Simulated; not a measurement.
# Ga2NH3ClF: results and run times by method

Ga2NH3ClF (SMILES [NH2][Ga]([F])[GaH][Cl]) has 8 atoms, and is taken here as neutral and with spin multiplicity 1. A run at the r²SCAN-D4/def2-SVP level (125 basis functions) finished in 1.4 s, on 2 threads of an Intel Xeon 6975P-C (Granite Rapids).

Neighbour distances include: Ga–Ga 2.50 Å, Ga–Cl 2.09 Å, Ga–F 1.79 Å, Ga–N 1.85 Å. Single points, run with an electronic-structure code. Each one ran with 2 threads of an Intel Xeon 6975P-C (Granite Rapids).

| Method | Basis | Energy (hartree) | HOMO–LUMO gap (eV) | Wall time | Notes |
| --- | --- | --- | --- | --- | --- |
| r²SCAN-D4 | def2-SVP (125 functions) | −4465.56383 | 3.62 | 1.4 s | no search from other starts |
| HF | STO-3G (58 functions) | −4409.97096 | – | 0.40 s |  |

No ratio is drawn from the two times, since the runs differ in settings.

The r²SCAN-D4/def2-SVP run was launched with `dft run input.yaml --threads 2 --pin off --max-ram 4350MiB --events-out events.jsonl --progress --plain --runs-dir runs`.

Each time is the wall time of a single run on a shared host, where other jobs can slow it. The program was a development build of December 2026, and later builds may differ in speed. Unless noted, its times include a search for a lower state from other starts. The results hold for the settings shown, and need not be converged.
